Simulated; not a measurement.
# GeNHOF at 2 levels of theory: results, times and hardware

GeNHOF has 5 atoms, and is taken here with a charge of +1 and with spin multiplicity 1. A run at the r²SCAN-D4/def2-SVP level (79 basis functions) finished in 4.8 s, on 1 thread of an AMD EPYC (Zen 3). Every run below took under ten seconds.

Neighbour distances: Ge–F 1.73 Å, N–O 1.20 Å, N–H 1.06 Å. No bond of normal length joins GeF and NHO, which come within 2.41 Å. Single points, computed with an electronic-structure code. Hardware for each run: 1 thread of an AMD EPYC (Zen 3).

| Method | Basis | Energy (hartree) | HOMO–LUMO gap (eV) | Wall time | Notes |
| --- | --- | --- | --- | --- | --- |
| r²SCAN-D4 | def2-SVP (79 functions) | −2306.51421 | 2.09 | 4.8 s | no search from other starts |
| HF | STO-3G (34 functions) | −2277.67044 | – | 0.76 s |  |

No ratio is drawn from the two times, since the runs differ in settings.

The r²SCAN-D4/def2-SVP run was launched with `dft run input.yaml --threads 1 --pin off --max-ram 2610MiB --events-out events.jsonl --progress --plain --runs-dir runs`.

Each time is the wall time of a single run on a shared host, where other jobs can slow it. The program was a development build of December 2026, and later builds may differ in speed. Unless noted, its times include a search for a lower state from other starts. The results hold for the settings shown, and need not be converged.
